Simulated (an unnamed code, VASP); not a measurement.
# What HSE06 cost for Cu8Br7Cl

The system is an interface cell of composition Cu8Br7Cl. A run at the HSE06 level (16 atoms, 4×4×1 k mesh) finished in 7.6 s in the unnamed code, on one NVIDIA GB200 GPU and 8 threads of an Arm Neoverse V2.

Cell: 16 atoms, edges of 3.740, 3.740 and 23.793 Å, angles of 90°. Single point with forces, populations and analysis of states, computed with the unnamed code. Settings: plane waves to 420 eV with PAW; a 4×4×1 k mesh; no spin polarisation. HSE06 took 7.6 s on one NVIDIA GB200 GPU and 8 threads of an Arm Neoverse V2. Result: gap 2.22 eV, largest force 0.075 eV/Å.

The cell is the same as above. Single point with forces, stress and fields on a grid, computed with VASP 6.6.1. Settings: plane waves to 520 eV with PAW (Br, Cl, Cu); a 6×6×1 k mesh; no spin polarisation. PBEsol result: gap 0.44 eV, largest force 0.014 eV/Å.

The HSE06 run was launched with `dft run in.yaml --threads 8 --pin off --max-ram 118750MiB --runs-dir r --events-out ev --progress --plain --backend cuda --devices 0, --max-vram 170GiB`.

Each time is the wall time of a single run on a host shared with other jobs, which makes it rough. Other jobs may have used the GPU too. The times of the unnamed code are those of a development build of December 2026. Gaps lie between the cell's highest filled and lowest empty level on the k mesh. The results hold for the settings shown, and need not be converged.
